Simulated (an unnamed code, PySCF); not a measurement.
# The cost of calculations on C6H10

C6H10 (SMILES CC1CC=CC1) has 16 atoms, and is taken here as neutral and with spin multiplicity 1. A run at the CCSD(T)/def2-TZVPP level (326 basis functions) finished in 5.5 s in the unnamed code, on one NVIDIA H100 GPU and 2 threads of an AMD EPYC 7R13 (Zen 3).

Neighbour distances: C–C 1.33 to 1.54 Å, C–H 1.08 to 1.10 Å. Single points, computed with the unnamed code. Each one ran with one NVIDIA H100 GPU and 2 threads of an AMD EPYC 7R13 (Zen 3).

| Method | Basis | Energy (hartree) | Correlation energy (hartree) | HOMO–LUMO gap (eV) | Dipole (D) | Wall time | Notes |
| --- | --- | --- | --- | --- | --- | --- | --- |
| LDA | def2-TZVPP (326 functions) | −232.51125 | – | 5.18 | – | 1.6 s |  |
| revPBE-D4 | def2-TZVPP (326 functions) | −234.69553 | – | 5.31 | – | 1.5 s |  |
| B97M-V | def2-TZVPP (326 functions) | −234.73697 | – | 5.79 | – | 2.3 s |  |
| r²SCAN-D4 | def2-TZVPP (326 functions) | −234.58074 | – | 5.70 | 0.27 | 2.1 s | also forces |
| HSE06-D4 | def2-TZVPP (326 functions) | −234.43215 | – | 6.64 | – | 1.7 s |  |
| LC-ωPBE | def2-TZVPP (326 functions) | −234.57536 | – | 12.46 | – | 1.6 s |  |
| PBE0-D4 | def2-TZVPP (326 functions) | −234.44766 | – | 7.43 | – | 1.6 s |  |
| B2PLYP | def2-TZVPP (326 functions) | −234.50109 | – | – | – | 2.2 s | 6 frozen orbitals |
| MP2 | def2-QZVPP (642 functions) | −234.17849 | −1.06980 | – | – | 3.2 s | 6 frozen orbitals |
| RPA@PBE | def2-TZVPP (326 functions) | −234.71460 | −1.67053 | – | – | 3.1 s | 6 frozen orbitals |
| CCSD(T) | def2-TZVPP (326 functions) | −234.20446 | −1.10624 | – | – | 5.5 s | 6 frozen orbitals |

No ratio to LDA/def2-TZVPP is drawn for the higher levels, because of different settings or a GPU on a shared host.

Another geometry was used too. Neighbour distances: C–C 1.32 to 1.54 Å, C–H 1.08 to 1.09 Å. Single points, run with PySCF 2.14.0. Settings: 6-31G* (104 functions). Each one ran with 1 thread of an Intel Xeon at 2.7 GHz.

| Method | Energy (hartree) | Correlation energy (hartree) | HOMO–LUMO gap (eV) | Dipole (D) | Notes |
| --- | --- | --- | --- | --- | --- |
| PBE | −234.29875 | – | 5.57 | 0.19 |  |
| r²SCAN | −234.47786 | – | 5.99 | 0.18 |  |
| PBE0 | −234.34738 | – | 7.82 | 0.17 |  |
| CCSD(T) | −233.86734 | −0.85691 | – | – | 6 frozen orbitals |

The CCSD(T)/def2-TZVPP run was launched with `dft run in.yaml --threads 2 --pin off --events-out ev --progress --plain --max-ram 31744MiB --backend cuda --devices 0, --max-vram 18GiB`.

Times are wall-clock times, each measured once on a host shared with other jobs, which makes it rough. Other jobs may have used the GPU too. The unnamed code was a development build of December 2026, and later builds may differ in speed. Unless noted, its times include a search for a lower state from other starts. Results belong to these settings; their convergence is not shown here.
